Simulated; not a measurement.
The cost of calculations on ZnBSiNH6

ZnBSiNH6 has 10 atoms, and is taken here as neutral and with spin multiplicity 1. A run at the CCSD(T)/def2-TZVPP level (252 basis functions) needed 2.4 min, on 4 threads of an Arm Neoverse V1. Every run below took under five minutes.

Neighbour distances include: B–Si 2.02 Å, B–N 1.39 Å, Si–H 1.49 to 1.50 Å, N–H 1.01 Å. No bond of normal length joins BSiNH6 and Zn, which come within 3.09 Å. Single points, run with an electronic-structure code. Each one ran with 4 threads of an Arm Neoverse V1.

Method     Basis                       Energy (hartree)  Correlation energy (hartree)  HOMO–LUMO gap (eV)  Dipole (D)  Wall time  Notes
BLYP-D4    def2-TZVPP (252 functions)  −2152.23315       –                             3.78                –           2.4 s
revPBE-D4  def2-TZVPP (252 functions)  −2151.98410       –                             3.65                –           2.2 s
B97M-V     def2-TZVPP (252 functions)  −2151.73569       –                             3.79                –           11 s
r²SCAN-D4  def2-TZVPP (252 functions)  −2152.06579       –                             4.03                2.44        6.0 s      also forces
HSE06-D4   def2-TZVPP (252 functions)  −2151.67821       –                             4.39                –           3.9 s
PBE0-D4    def2-TZVPP (252 functions)  −2151.69215       –                             5.16                –           3.7 s
ωB97X-V    def2-TZVPP (252 functions)  −2151.91799       –                             9.13                –           9.0 s
PBE-QIDH   def2-TZVPP (252 functions)  −2151.33429       –                             –                   –           6.5 s      16 frozen orbitals
MP2        def2-QZVPP (464 functions)  −2150.49689       −1.01626                      –                   –           23 s       16 frozen orbitals
RPA@PBE    def2-TZVPP (252 functions)  −2150.79477       −1.43776                      –                   –           6.0 s      16 frozen orbitals
CCSD(T)    def2-TZVPP (252 functions)  −2150.41008       −0.98248                      –                   –           2.4 min    16 frozen orbitals

On like hardware and at like settings, PBE-QIDH/def2-TZVPP took about 2.7 times as long as BLYP-D4/def2-TZVPP, RPA@PBE/def2-TZVPP about 2.5 times and CCSD(T)/def2-TZVPP about 59 times. No ratio to BLYP-D4/def2-TZVPP is drawn for r²SCAN-D4/def2-TZVPP or MP2/def2-QZVPP, since the runs differ in settings.

The CCSD(T)/def2-TZVPP run was launched with:
    dft run in.yaml --threads 4 --pin off --events-out ev --progress --plain --max-ram 10444MiB

Each time is the wall time of a single run on a shared host, where other jobs can slow it. The program was a development build of December 2026, and later builds may differ in speed. Unless noted, its times include a search for a lower state from other starts. Results belong to these settings; their convergence is not shown here.
